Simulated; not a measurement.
# What PBE and CCSD(T) cost for C2H6GeS

C2H6GeS (SMILES S=C[CH2][GeH3]) has 10 atoms, and is taken here as neutral and with spin multiplicity 1. A run at the CCSD(T)/def2-TZVPP level (236 basis functions) needed 3.7 min, on 4 threads of an Arm Neoverse N1. Every run below took under five minutes.

Neighbour distances include: Ge–C 1.99 Å, C–S 1.62 Å, C–C 1.47 Å, Ge–H 1.53 to 1.54 Å. Single points, run with an electronic-structure code. Hardware for each run: 4 threads of an Arm Neoverse N1.

| Method | Basis | Energy (hartree) | Correlation energy (hartree) | HOMO–LUMO gap (eV) | Dipole (D) | Wall time | Notes |
| --- | --- | --- | --- | --- | --- | --- | --- |
| PBE-D4 | def2-TZVPP (236 functions) | −2554.43661 | – | 2.18 | 2.69 | 4.0 s | also forces |
| r²SCAN-D4 | def2-TZVPP (236 functions) | −2554.94405 | – | 2.51 | 2.86 | 8.0 s | also forces |
| B3LYP-D4 | def2-TZVPP (236 functions) | −2555.11223 | – | 3.88 | 2.72 | 8.0 s | also forces |
| PBE0-D4 | def2-TZVPP (236 functions) | −2554.53361 | – | 4.30 | – | 5.5 s |  |
| ωB97X-V | def2-TZVPP (236 functions) | −2554.75307 | – | 8.84 | – | 13 s |  |
| B2PLYP | def2-TZVPP (236 functions) | −2554.45661 | – | – | – | 10 s | 16 frozen orbitals |
| MP2 | def2-QZVPP (453 functions) | −2553.26330 | −1.06992 | – | – | 40 s | 16 frozen orbitals |
| CCSD(T) | def2-TZVPP (236 functions) | −2552.98364 | −0.84725 | – | – | 3.7 min | 16 frozen orbitals |

On like hardware and at like settings, r²SCAN-D4/def2-TZVPP took about 2.0 times as long as PBE-D4/def2-TZVPP, and B3LYP-D4/def2-TZVPP about 2.0 times. No ratio to PBE-D4/def2-TZVPP is drawn for the other higher levels, since the runs differ in settings.

The CCSD(T)/def2-TZVPP run was launched with `dft run in.yaml --threads 4 --pin off --events-out ev --progress --plain --max-ram 10444MiB`.

Each time is the wall time of a single run on a host shared with other jobs, which makes it rough. The times of the program are those of a development build of December 2026. Unless noted, its times include a search for a lower state from other starts. Results belong to these settings; their convergence is not shown here.
